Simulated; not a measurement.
# Timings for C2H8AlP: PBE, PBE0 and more

C2H8AlP has 12 atoms, and is taken here with a charge of +1 and with spin multiplicity 2. A run at the PBE0-D4/def2-TZVP level (184 basis functions) needed 4.5 s, on 4 threads of an Arm Neoverse V1, building on an earlier run. Every run below took under ten seconds.

Neighbour distances: Al–P 2.34 Å, Al–C 1.96 Å, P–H 1.43 Å, C–H 1.10 to 1.11 Å. Single points, run with an electronic-structure code. Settings: def2-TZVP (184 functions); unrestricted; no search from other starts; started from an earlier run. Hardware for each run: 4 threads of an Arm Neoverse V1.

| Method | Energy (hartree) | Wall time |
| --- | --- | --- |
| PBE-D4 | −664.14828 | 3.4 s |
| r²SCAN-D4 | −664.45314 | 7.0 s |
| PBE0-D4 | −664.21324 | 4.5 s |

No ratio to PBE-D4 is drawn for r²SCAN-D4 or PBE0-D4, because of a start from an earlier run.

The PBE0-D4 run was launched with `dft run in.yaml --threads 4 --pin off --events-out ev --progress --plain --max-ram 3916MiB`.

Times are wall-clock times, each measured once on a shared host, where other jobs can slow it. The times of the program are those of a development build of December 2026. The results hold for the settings shown, and need not be converged.
